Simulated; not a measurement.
Timings for C6H5O2P: HF and r²SCAN

C6H5O2P (SMILES O=Cc1cc(O)ccp1) has 14 atoms, and is taken here as neutral and with spin multiplicity 1. A run at the r²SCAN-D4/def2-SVP level (155 basis functions) needed 6.6 s, on 2 threads of an Intel Xeon at 2.5 GHz (Skylake/Cascade Lake). Every run below took under ten seconds.

Neighbour distances include: C–P 1.74 to 1.75 Å, C–O 1.20 to 1.36 Å, C–C 1.38 to 1.47 Å, O–H 0.97 Å. Single points, computed with an electronic-structure code. Each run used 2 threads of an Intel Xeon at 2.5 GHz (Skylake/Cascade Lake).

Method     Basis                     Energy (hartree)  HOMO–LUMO gap (eV)  Wall time  Notes
r²SCAN-D4  def2-SVP (155 functions)  −722.81145        3.12                6.6 s      no search from other starts
HF         STO-3G (54 functions)     −711.87331        –                   1.2 s

No cost ratio is given, since the runs differ in settings.

The r²SCAN-D4/def2-SVP run was launched with:
    dft run input.yaml --threads 2 --pin off --max-ram 5220MiB --events-out events.jsonl --progress --plain --runs-dir runs

Each time is the wall time of a single run on a host shared with other jobs, which makes it rough. The times of the program are those of a development build of December 2026. Unless noted, its times include a search for a lower state from other starts. Results belong to these settings; their convergence is not shown here.
